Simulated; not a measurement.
# Zn16Ge16P31 at 2 levels of theory: results, times and hardware

The system is a supercell of composition Zn16Ge16P31. A run at the HSE06 level (63 atoms, 1×1×1 shifted k mesh) took 42 s, on one NVIDIA GB200 GPU and 8 threads of an Arm Neoverse V2. Every run below took under a minute.

Cell: 63 atoms, edges of 10.848, 10.848 and 10.709 Å, angles of 90°, 20.00 Å³ per atom. Single point with forces, populations and analysis of states, computed with an electronic-structure code. Settings: plane waves to 420 eV with PAW; a 1×1×1 shifted k mesh; spin-polarised; symmetry off. HSE06 took 42 s on one NVIDIA GB200 GPU and 8 threads of an Arm Neoverse V2. Result: largest force 0.377 eV/Å.

At one k point in this cell, the results of HSE06 may be off.

Starting cell: 63 atoms, edges of 10.848, 10.848 and 10.709 Å, angles of 90°, 20.00 Å³ per atom. Its atoms' positions may differ from those above. Relaxation of the atoms, run with an electronic-structure code. Further output: populations. Settings: plane waves to 420 eV with PAW; a 1×1×1 shifted k mesh; spin-polarised; symmetry off. PBEsol took 12 s on one NVIDIA GB300 GPU and 8 threads of an Arm Neoverse V2. Result: gap 0.17 eV, net moment 1.00 μB.

The HSE06 run was launched with `dft run in.yaml --threads 8 --pin off --max-ram 118750MiB --runs-dir r --events-out ev --progress --plain --backend cuda --devices 0, --max-vram 170GiB`.

Times are wall-clock times, each measured once on a host shared with other jobs, which makes it rough. Other jobs may have used the GPU too. The program was a development build of December 2026, and later builds may differ in speed. With spin, its times can include a search for a lower state. Gaps lie between the cell's highest filled and lowest empty level on the k mesh. Results belong to these settings; their convergence is not shown here.
